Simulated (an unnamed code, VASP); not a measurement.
# Timings for NaB: PBE and r²SCAN

The system is a crystal of composition NaB. A run at the r²SCAN level (16 atoms, 4×4×4 k mesh) took 27 min in VASP, with 1 MPI rank on an AMD EPYC (Zen 5).

Cell: 16 atoms, space group C2/c, edges of 5.932, 6.256 and 9.340 Å, angles of 102.1°, 71.5° and 118.3°, 18.04 Å³ per atom. Single point with forces, stress, DOS, Bader charges, populations and fields on a grid, computed with the unnamed code. Settings: plane waves to 420 eV with PAW; a 4×4×4 k mesh; no spin polarisation; started from an earlier run; PBE. Result: no gap, pressure −6.7 GPa, largest force 3.273 eV/Å.

The forces show that the atoms are well away from equilibrium.

Another cell: 16 atoms, space group C2/c, edges of 6.048, 6.378 and 9.522 Å, angles of 102.1°, 71.5° and 118.3°, 19.12 Å³ per atom. Single point with forces and stress, run with VASP 6.6.1. Settings: plane waves to 550 eV with PAW (B, Na_pv); a 4×4×4 k mesh; no spin polarisation. r²SCAN took 27 min with 1 MPI rank on an AMD EPYC (Zen 5). Result: no gap, pressure −8.2 GPa, largest force 3.272 eV/Å.

The forces show that the atoms are well away from equilibrium. The time of r²SCAN includes a first step with PBE, which took 5.5 min.

Each step of the r²SCAN run was launched with `mpirun -np 1 vasp_std > vasp.out`.

Each time is the wall time of a single run on a shared host, where other jobs can slow it. The unnamed code was a development build of December 2026. The results hold for the settings shown, and need not be converged.
